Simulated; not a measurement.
# What PBE and B3LYP cost for C2H21N5NiOS

C2H21N5NiOS has 31 atoms, and is taken here with a charge of +3 and with spin multiplicity 4, which need not be its ground state. A run at the B3LYP-D4/def2-TZVP level (456 basis functions) finished in 11 s, on one NVIDIA H100 GPU and 2 threads of an AMD EPYC 7R13 (Zen 3), building on an earlier run. Every run below took under a minute.

Neighbour distances include: Ni–O 2.10 Å, Ni–N 2.13 to 2.14 Å, S–O 1.56 Å, C–S 1.80 Å. Single points, run with an electronic-structure code. Settings: def2-TZVP (456 functions); unrestricted; no search from other starts; density fitting; started from an earlier run. Each run used one NVIDIA H100 GPU and 2 threads of an AMD EPYC 7R13 (Zen 3).
- PBE-D4: 7.0 s; energy −2342.68926 hartree
- r²SCAN-D4: 8.0 s; energy −2343.34737 hartree
- B3LYP-D4: 11 s; energy −2343.70937 hartree
- LC-ωPBE: 12 s; energy −2343.01758 hartree
- r²SCANh-D4: 13 s; energy −2343.29179 hartree

No ratio to PBE-D4 is drawn for the higher levels, because of a start from an earlier run. A busy host probably lengthened these runs.

The B3LYP-D4 run was launched with `dft run in.yaml --threads 2 --pin off --events-out ev --progress --plain --max-ram 22528MiB --backend cuda --devices 0, --max-vram 18GiB`.

Each time is the wall time of a single run on a host shared with other jobs, which makes it rough. Other jobs may have used the GPU too. The program was a development build of December 2026, and later builds may differ in speed. The results hold for the settings shown, and need not be converged.
